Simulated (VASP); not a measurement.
# Timings for Pd: PBE, r²SCAN and more

The system is a crystal of composition Pd. A run at the r²SCAN level (4 atoms, 6×6×4 k mesh) needed 4.9 min in VASP, with 1 MPI rank on an Intel Xeon Platinum 8259CL (Cascade Lake). Every run below took under ten minutes.

Cell: 4 atoms, space group Cmce, edges of 5.165, 5.165 and 4.109 Å, angles of 90°, 90° and 145°, 15.72 Å³ per atom. Single points with forces and stress, run with VASP 6.6.1. Settings: plane waves to 520 eV with PAW (Pd); a 6×6×4 k mesh; no spin polarisation.
- PBE (also fields on a grid): 69 s with 1 MPI rank on an Intel Xeon Platinum 8488C (Sapphire Rapids); no gap, pressure 111.0 GPa, largest force 15.544 eV/Å
- PBEsol: 60 s with 1 MPI rank on an Intel Xeon Platinum 8488C (Sapphire Rapids); no gap, pressure 101.7 GPa, largest force 14.928 eV/Å
- r²SCAN: 4.9 min with 1 MPI rank on an Intel Xeon Platinum 8259CL (Cascade Lake); no gap, pressure 109.9 GPa, largest force 15.638 eV/Å

No ratio to PBE is drawn for r²SCAN, since the runs differ in hardware and settings. The forces show that the atoms are well away from equilibrium. The time of r²SCAN includes a first step with PBE, which took 62 s.

Each step of the r²SCAN run was launched with `mpirun -np 1 vasp_std > vasp.out`.

Times are wall-clock times, each measured once on a host shared with other jobs, which makes it rough. The results hold for the settings shown, and need not be converged.
